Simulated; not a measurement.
The cost of calculations on Ta2O2

Ta2O2 has 4 atoms, and is taken here as neutral and with spin multiplicity 1. A run at the PBE0-D4/def2-TZVP level (142 basis functions) finished in 1.4 s, on 4 threads of an AMD EPYC 7B13 (Zen 3), building on an earlier run. Every run below took under ten seconds.

Neighbour distances: Ta–Ta 2.38 Å, Ta–O 1.91 Å. Single points, run with an electronic-structure code. Settings: def2-TZVP (142 functions); no search from other starts; core potential; started from an earlier run. Hardware for each run: 4 threads of an AMD EPYC 7B13 (Zen 3).

Method     Energy (hartree)  HOMO–LUMO gap (eV)  Wall time
PBE-D4     −264.46323        0.51                1.0 s
r²SCAN-D4  −264.51251        0.73                2.1 s
PBE0-D4    −264.33871        1.99                1.4 s

No ratio to PBE-D4 is drawn for r²SCAN-D4 or PBE0-D4, because of a start from an earlier run.

The PBE0-D4 run was launched with:
    dft run in.yaml --threads 4 --pin off --events-out ev --progress --plain --max-ram 3916MiB

Times are wall-clock times, each measured once on a shared host, where other jobs can slow it. The program was a development build of December 2026, and later builds may differ in speed. Results belong to these settings; their convergence is not shown here.
